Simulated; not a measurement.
# CH5FNSi: results and run times by method

CH5FNSi (SMILES C[NH2+][Si]F) has 9 atoms, and is taken here with a charge of +1 and with spin multiplicity 1. A run at the r²SCAN-D4/def2-SVP level (85 basis functions) took 2.4 s, on 2 threads of an AMD EPYC 7R43 (Zen 3).

Neighbour distances include: Si–F 1.60 Å, Si–N 1.95 Å, C–N 1.48 Å, N–H 1.03 Å. Single points, computed with an electronic-structure code. Hardware for each run: 2 threads of an AMD EPYC 7R43 (Zen 3).

| Method | Basis | Energy (hartree) | HOMO–LUMO gap (eV) | Wall time | Notes |
| --- | --- | --- | --- | --- | --- |
| r²SCAN-D4 | def2-SVP (85 functions) | −484.60844 | 4.02 | 2.4 s | no search from other starts |
| HF | STO-3G (29 functions) | −477.57955 | – | 0.29 s |  |

No cost ratio is given, since the runs differ in settings.

The r²SCAN-D4/def2-SVP run was launched with `dft run input.yaml --threads 2 --pin off --max-ram 4350MiB --events-out events.jsonl --progress --plain --runs-dir runs`.

Times are wall-clock times, each measured once on a host shared with other jobs, which makes it rough. The program was a development build of December 2026, and later builds may differ in speed. Unless noted, its times include a search for a lower state from other starts. Results belong to these settings; their convergence is not shown here.
